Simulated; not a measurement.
What LDA and CCSD(T) cost for MoH3SO3Cl

MoH3SO3Cl (SMILES [OH][Mo]([OH])([OH])(=[S])[Cl]) has 9 atoms, and is taken here as neutral and with spin multiplicity 1. A run at the CCSD(T)/def2-TZVPP level (275 basis functions) needed 13 min, on 4 threads of an Arm Neoverse V2.

Neighbour distances: Mo–Cl 2.43 Å, Mo–S 2.08 Å, Mo–O 1.85 to 1.86 Å, O–H 0.96 Å. Single points, run with an electronic-structure code. Settings: core potential. Hardware for each run: 4 threads of an Arm Neoverse V2.

Method        Basis                       Energy (hartree)  Correlation energy (hartree)  HOMO–LUMO gap (eV)  Dipole (D)  Wall time  Notes
LDA           def2-TZVPP (275 functions)  −1149.86172       –                             2.77                –           2.4 s
revPBE-D4     def2-TZVPP (275 functions)  −1154.27669       –                             2.78                –           4.0 s
B97M-V        def2-TZVPP (275 functions)  −1154.12650       –                             3.16                –           16 s
r²SCAN-D4     def2-TZVPP (275 functions)  −1154.29912       –                             3.06                1.76        10 s       also forces
CAM-B3LYP-D4  def2-TZVPP (275 functions)  −1154.30083       –                             6.96                –           8.0 s
HSE06-D4      def2-TZVPP (275 functions)  −1153.83525       –                             3.90                –           7.0 s
PBE0-D4       def2-TZVPP (275 functions)  −1153.86050       –                             4.67                –           7.0 s
B2PLYP        def2-TZVPP (275 functions)  −1153.92680       –                             –                   –           14 s       13 frozen orbitals
MP2           def2-QZVPP (482 functions)  −1153.02105       −1.86953                      –                   –           50 s       13 frozen orbitals
RPA@PBE       def2-TZVPP (275 functions)  −1153.51487       −2.51204                      –                   –           12 s       13 frozen orbitals
CCSD(T)       def2-TZVPP (275 functions)  −1152.88086       −1.76961                      –                   –           13 min     13 frozen orbitals

With matching settings and hardware, B2PLYP/def2-TZVPP took about 5.7 times as long as LDA/def2-TZVPP, RPA@PBE/def2-TZVPP about 4.9 times and CCSD(T)/def2-TZVPP about 340 times. No ratio to LDA/def2-TZVPP is drawn for r²SCAN-D4/def2-TZVPP or MP2/def2-QZVPP, since the runs differ in settings.

The CCSD(T)/def2-TZVPP run was launched with:
    dft run in.yaml --threads 4 --pin off --events-out ev --progress --plain --max-ram 11315MiB

Times are wall-clock times, each measured once on a shared host, where other jobs can slow it. The program was a development build of December 2026, and later builds may differ in speed. Unless noted, its times include a search for a lower state from other starts. The results hold for the settings shown, and need not be converged.
